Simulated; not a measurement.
# What PBE and PBE-QIDH cost for B12P12H32

B12P12H32 has 56 atoms, and is taken here as neutral and with spin multiplicity 1. A run at the PBE-QIDH/6-31G level (328 basis functions) took 14 s, on one NVIDIA H100 GPU and 2 threads of an AMD EPYC 7R13 (Zen 3).

Neighbour distances: B–P 1.94 to 1.99 Å, P–H 1.41 to 1.43 Å, B–H 1.21 to 1.23 Å. Single points, computed with an electronic-structure code. Each run used one NVIDIA H100 GPU and 2 threads of an AMD EPYC 7R13 (Zen 3).

| Method | Basis | Energy (hartree) | HOMO–LUMO gap (eV) | Dipole (D) | Wall time | Notes |
| --- | --- | --- | --- | --- | --- | --- |
| PBE-D4 | def2-SVP (544 functions) | −4410.30613 | 4.45 | 2.58 | 6.5 s | no search from other starts; density fitting; started from an earlier run; also forces |
| r²SCAN-D4 | def2-SVP (544 functions) | −4412.17526 | 4.90 | – | 5.5 s | no search from other starts; density fitting; started from an earlier run |
| PBE0-D4 | def2-SVP (544 functions) | −4410.80475 | 6.32 | – | 3.8 s | no search from other starts; density fitting; started from an earlier run |
| PBE-QIDH | 6-31G (328 functions) | −4409.60882 | – | – | 14 s | 72 frozen orbitals; also forces |

No ratio to PBE-D4/def2-SVP is drawn for r²SCAN-D4/def2-SVP, PBE0-D4/def2-SVP or PBE-QIDH/6-31G, since the runs differ in settings.

The PBE-QIDH/6-31G run was launched with `dft run in.yaml --threads 2 --pin off --events-out ev --progress --plain --max-ram 32768MiB --backend cuda --devices 0, --max-vram 18GiB`.

Times are wall-clock times, each measured once on a host shared with other jobs, which makes it rough. Other jobs may have used the GPU too. The program was a development build of December 2026, and later builds may differ in speed. Unless noted, its times include a search for a lower state from other starts. Results belong to these settings; their convergence is not shown here.
